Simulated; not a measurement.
# Timings for C2H7GeLi: HF and r²SCAN

C2H7GeLi has 11 atoms, and is taken here as neutral and with spin multiplicity 1. A run at the r²SCAN-D4/def2-SVP level (104 basis functions) took 2.6 s, on 2 threads of an Arm Neoverse V1.

Neighbour distances include: Ge–C 1.82 Å, Li–Ge 2.74 Å, C–C 1.50 Å, Li–C 2.18 to 2.31 Å. No bond of normal length joins C2H5GeLi, H and H, which come within 0.80 Å. Single points, run with an electronic-structure code. Each one ran with 2 threads of an Arm Neoverse V1.

| Method | Basis | Energy (hartree) | Wall time | Notes |
| --- | --- | --- | --- | --- |
| r²SCAN-D4 | def2-SVP (104 functions) | −2164.40826 | 2.6 s | no search from other starts |
| HF | STO-3G (40 functions) | −2137.82163 | 0.22 s |  |

No ratio is drawn from the two times, since the runs differ in settings.

The r²SCAN-D4/def2-SVP run was launched with `dft run input.yaml --threads 2 --pin off --max-ram 4350MiB --events-out events.jsonl --progress --plain --runs-dir runs`.

Each time is the wall time of a single run on a shared host, where other jobs can slow it. The times of the program are those of a development build of December 2026. Unless noted, its times include a search for a lower state from other starts. Results belong to these settings; their convergence is not shown here.
